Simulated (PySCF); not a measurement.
# C4H5SSi: results and run times by method

C4H5SSi (SMILES [SiH2-]c1cccs1) has 11 atoms, and is taken here with a charge of −1 and with spin multiplicity 1. An NMR calculation at the PBE0/pcSseg-1 level (141 basis functions) needed 19 s in PySCF, on 1 thread of an Intel Xeon. Every run below took under five minutes.

Neighbour distances include: C–S 1.74 to 1.76 Å, Si–C 1.83 Å, C–C 1.36 to 1.40 Å, Si–H 1.47 Å. NMR calculations with field gradients and a triplet excitation, computed with PySCF 2.14.0 (with in-house routines). Settings: density fitting.
- BLYP (6-311+G(2d,p), 208 functions): 96 s on 1 thread of an Intel Xeon at 2.5 GHz; mean C shielding 46.8 ppm, mean H shielding 26.21 ppm, HOMO–LUMO gap 1.62 eV
- PBE0 (pcSseg-1, 141 functions): 19 s on 1 thread of an Intel Xeon; mean C shielding 49.2 ppm, mean H shielding 26.27 ppm, HOMO–LUMO gap 3.39 eV

No cost ratio is given, since the runs differ in hardware and settings.

Each time is the wall time of a single run on a shared host, where other jobs can slow it. The results hold for the settings shown, and need not be converged.
